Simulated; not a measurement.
# V2O: results and run times by method

V2O has 3 atoms, and is taken here with a charge of +1 and with spin multiplicity 2. A run at the CCSD(T)/def2-TZVPP level (159 basis functions) took 63 s, on 4 threads of an Arm Neoverse V2, building on an earlier run.

Neighbour distances: V–V 2.24 Å, V–O 1.73 to 1.83 Å. Single points, run with an electronic-structure code. Settings: unrestricted; no search from other starts. Each one ran with 4 threads of an Arm Neoverse V2.

| Method | Basis | Energy (hartree) | Correlation energy (hartree) | Wall time | Notes |
| --- | --- | --- | --- | --- | --- |
| PBE-D4 | def2-TZVP (121 functions) | −1962.47623 | – | 2.2 s | started from an earlier run; also forces |
| r²SCAN-D4 | def2-TZVP (121 functions) | −1962.89695 | – | 10 s | started from an earlier run |
| HF | 6-31G (63 functions) | −1960.21599 | – | 2.3 s |  |
| B3LYP-D4 | def2-TZVP (121 functions) | −1963.00852 | – | 6.5 s | started from an earlier run |
| HSE06-D4 | def2-TZVP (121 functions) | −1962.45805 | – | 6.5 s | started from an earlier run |
| ωB97M-V | def2-TZVP (121 functions) | −1962.81304 | – | 34 s | started from an earlier run |
| B2PLYP | def2-TZVP (121 functions) | −1962.53577 | – | 5.5 s | 11 frozen orbitals; started from an earlier run |
| MP2 | def2-TZVP (121 functions) | −1961.31134 | −0.85738 | 3.0 s | 11 frozen orbitals; started from an earlier run |
| RPA@PBE | def2-TZVP (121 functions) | −1961.75482 | −1.56795 | 2.7 s | 11 frozen orbitals; started from an earlier run |
| CCSD(T) | def2-TZVPP (159 functions) | −1961.54756 | −1.08495 | 63 s | 11 frozen orbitals; started from an earlier run |

No ratio to PBE-D4/def2-TZVP is drawn for the higher levels, since the runs differ in settings. ⟨S²⟩ of the unrestricted determinant reaches 3.64, against 0.75 for a pure spin state. The T1 diagnostic reaches 0.071, so coupled cluster is less dependable here than usual.

The CCSD(T)/def2-TZVPP run was launched with `dft run in.yaml --threads 4 --pin off --events-out ev --progress --plain --max-ram 3916MiB`.

Each time is the wall time of a single run on a shared host, where other jobs can slow it. The program was a development build of December 2026, and later builds may differ in speed. The results hold for the settings shown, and need not be converged.
